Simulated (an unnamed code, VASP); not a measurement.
# How long does r²SCAN take for Zr9Ti8N8O21?

The system is an interface cell of composition Zr9Ti8N8O21. A relaxation of the atoms at the r²SCAN+rVV10 level (46 atoms, 9×9×1 k mesh) needed 37 s in the unnamed code, on one NVIDIA H100 GPU and 4 threads of an AMD EPYC 7R13 (Zen 3).

Starting cell: 46 atoms, edges of 6.220, 6.220 and 26.226 Å, angles of 90°, 90° and 120°. Relaxation of the atoms, run with the unnamed code. Settings: plane waves to 500 eV with PAW (an earlier set); a 9×9×1 k mesh; no spin polarisation. r²SCAN+rVV10 took 37 s on one NVIDIA H100 GPU and 4 threads of an AMD EPYC 7R13 (Zen 3). Result: no gap.

Another structure of this composition: 46 atoms, edges of 6.266, 6.266 and 26.308 Å, angles of 90°, 90° and 120°. Single point with forces and stress, computed with VASP 6.6.1. Settings: plane waves to 520 eV with PAW (N, O, Ti_sv, Zr_sv); a 6×6×1 k mesh; no spin polarisation; PBE-D3(BJ). Result: no gap, largest force 0.173 eV/Å.

Each time is the wall time of a single run on a host shared with other jobs, which makes it rough. Other jobs may have used the GPU too. The unnamed code was a development build of December 2026, and later builds may differ in speed. Results belong to these settings; their convergence is not shown here.
